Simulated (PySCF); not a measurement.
# GePNH6 at 4 levels of theory: results, times and hardware

GePNH6 (SMILES [NH2][GeH2][PH2]) has 9 atoms, and is taken here as neutral and with spin multiplicity 1. A run at the PBE0/def2-SVP level (94 basis functions) finished in 48 s in PySCF, on 1 thread of an Intel Xeon at 2.7 GHz. Every run below took under a minute.

Neighbour distances include: Ge–P 2.29 Å, Ge–N 1.82 Å, Ge–H 1.51 to 1.53 Å, P–H 1.39 Å. Single points with forces, run with PySCF 2.14.0. Each run used 1 thread of an Intel Xeon at 2.7 GHz.

| Method | Basis | Energy (hartree) | HOMO–LUMO gap (eV) | Dipole (D) | Wall time | Notes |
| --- | --- | --- | --- | --- | --- | --- |
| PBE | def2-SVP (94 functions) | −2475.74911 | 5.12 | 1.58 | 37 s |  |
| HF | def2-SVP (94 functions) | −2473.63756 | 13.84 | 1.70 | 15 s |  |
| B3LYP | 6-31G* (81 functions) | −2476.47456 | 6.73 | 1.77 | 35 s | Cartesian functions |
| PBE0 | def2-SVP (94 functions) | −2475.84717 | 7.48 | 1.66 | 48 s |  |

With matching settings and hardware, PBE0/def2-SVP took about 1.3 times as long as PBE/def2-SVP. No ratio to PBE/def2-SVP is drawn for B3LYP/6-31G*, since the runs differ in settings.

The PBE0/def2-SVP run was launched with `OMP_NUM_THREADS=1 python run.py`.

Each time is the wall time of a single run on a shared host, where other jobs can slow it. The results hold for the settings shown, and need not be converged.
